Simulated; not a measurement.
# The cost of calculations on C4H5ClN2O

C4H5ClN2O (SMILES COn1nccc1Cl) has 13 atoms, and is taken here as neutral and with spin multiplicity 1. A run at the r²SCAN-D4/def2-SVP level (141 basis functions) finished in 6.3 s, on 2 threads of an Intel Xeon at 2.5 GHz (Skylake/Cascade Lake). Every run below took under ten seconds.

Neighbour distances include: C–Cl 1.70 Å, N–O 1.36 Å, C–O 1.42 Å, N–N 1.32 Å. Single points, computed with an electronic-structure code. Each one ran with 2 threads of an Intel Xeon at 2.5 GHz (Skylake/Cascade Lake).
- r²SCAN-D4 (def2-SVP, 141 functions; no search from other starts): 6.3 s; energy −799.65508 hartree, HOMO–LUMO gap 5.73 eV
- HF (STO-3G, 49 functions): 1.1 s; energy −788.34916 hartree

No cost ratio is given, since the runs differ in settings.

The r²SCAN-D4/def2-SVP run was launched with `dft run input.yaml --threads 2 --pin off --max-ram 5220MiB --events-out events.jsonl --progress --plain --runs-dir runs`.

Each time is the wall time of a single run on a shared host, where other jobs can slow it. The times of the program are those of a development build of December 2026. Unless noted, its times include a search for a lower state from other starts. Results belong to these settings; their convergence is not shown here.
